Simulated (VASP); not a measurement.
# Pd2Ni3Al5: results and run times by method

The system is a crystal of composition Pd2Ni3Al5. A run at the r²SCAN level (10 atoms, 14×14×4 k mesh) took 54 min in VASP, with 1 MPI rank on an AMD EPYC (Zen 5).

Cell: 10 atoms, space group P4/mmm, edges of 2.944, 2.944 and 15.111 Å, angles of 90°, 13.10 Å³ per atom. Single points with forces and stress, run with VASP 6.6.1. Settings: a 14×14×4 k mesh; no spin polarisation. Hardware for each run: 1 MPI rank on an AMD EPYC (Zen 5).

| Method | Basis | Gap (eV) | Pressure (GPa) | Largest force (eV/Å) | Wall time | Notes |
| --- | --- | --- | --- | --- | --- | --- |
| PBE | PAW (Al, Ni, Pd), 600 eV | none | 0.0 | 0.004 | 13 min |  |
| r²SCAN | PAW (Al, Ni, Pd), 660 eV | none | −4.6 | 0.035 | 54 min | also fields on a grid |

No ratio is drawn from the two times, since the runs differ in settings. The time of r²SCAN includes a first step with PBE, which took 15 min.

Each step of the r²SCAN run was launched with `mpirun -np 1 vasp_std > vasp.out`.

Each time is the wall time of a single run on a shared host, where other jobs can slow it. Results belong to these settings; their convergence is not shown here.
